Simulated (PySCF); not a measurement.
[The picture that belongs here is missing.]

Figure. BeMe(CF3) (C$_{2}$H$_{3}$BeF$_{3}$). Leading natural transition orbitals (TDA singlet states).

Method: HF/def2-SVPD; geometry: GFN2-xTB; program: PySCF.

Coordinates in Å:

```
Be1      1.2584   -0.0052    0.0252
C2       2.9633   -0.0048    0.0104
H3       3.4172   -0.7168    0.7020
H4       3.4232    0.9496    0.2704
H5       3.4023   -0.2567   -0.9565
C6      -0.5416   -0.0046    0.0087
F7      -1.1085   -1.1790   -0.3936
F8      -1.0673    0.9285   -0.8400
F9      -1.1360    0.2617    1.2079
```

Describe these excited states.

Answer. By state:
- S₁: 7.80 eV (159 nm), f = 0.011, ligand-to-metal charge transfer; the leading pair carries 98 %; hole on C2 (44 %), Be1 (22 %) and C6 (14 %), electron on Be1 (66 %), C6 (11 %) and C2 (10 %); their centroids lie 0.6 Å apart.
- S₂: 7.82 eV (159 nm), f = 0.011, ligand-to-metal charge transfer; the leading pair carries 98 %; hole on C2 (44 %), Be1 (22 %) and C6 (14 %), electron on Be1 (66 %), C6 (11 %) and C2 (10 %); their centroids lie 0.6 Å apart.
- S₃: 9.09 eV (136 nm), f = 0.205 (bright), mixed metal–ligand; the leading pair carries 98 %; hole on C2 (55 %), Be1 (23 %) and H3 (6 %), electron on Be1 (43 %), C2 (17 %) and H3 (11 %); their centroids lie 0.0 Å apart.

Which of the 4 states computed absorbs most strongly?

Answer. S₃ at 9.09 eV (f = 0.205).

Timing: the PySCF run behind this (9 atoms in its input) took 36 s on one thread of Intel Xeon 6975P-C (Granite Rapids). The host was shared with other jobs.
